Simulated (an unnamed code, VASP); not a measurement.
Li4MoO5: results and run times by method

The system is a crystal of composition Li4MoO5. A relaxation of cell and atoms at the r²SCAN+rVV10 level (10 atoms, 8×8×4 k mesh) finished in 1.8 min in the unnamed code, on 4 threads of an Arm Neoverse V1.

Starting cell: 10 atoms, space group C2/m, edges of 5.147, 5.147 and 7.416 Å, angles of 120.5°, 120.5° and 32.7°, 9.02 Å³ per atom. Relaxation of cell and atoms, computed with the unnamed code. Settings: plane waves to 500 eV with PAW; an 8×8×4 k mesh; no spin polarisation. r²SCAN+rVV10 took 1.8 min on 4 threads of an Arm Neoverse V1. Result: relaxed volume 8.94 Å³/atom, gap 0.20 eV.

The cell is the same as at the start above. Single point with forces and stress, computed with VASP 6.6.1. Settings: plane waves to 750 eV with PAW (Li_sv, Mo_sv, O); an 8×8×4 k mesh; no spin polarisation; PBEsol. Result: gap 0.27 eV, pressure 0.2 GPa, largest force 0.062 eV/Å.

The r²SCAN+rVV10 run was launched with:
    dft run input.yaml --threads 4 --pin off --max-ram 4608MiB --backend cpu --events-out ev --progress --plain --runs-dir out

Times are wall-clock times, each measured once on a shared host, where other jobs can slow it. The times of the unnamed code are those of a development build of December 2026. Gaps are read on the k mesh, which can miss the band edges. The results hold for the settings shown, and need not be converged.
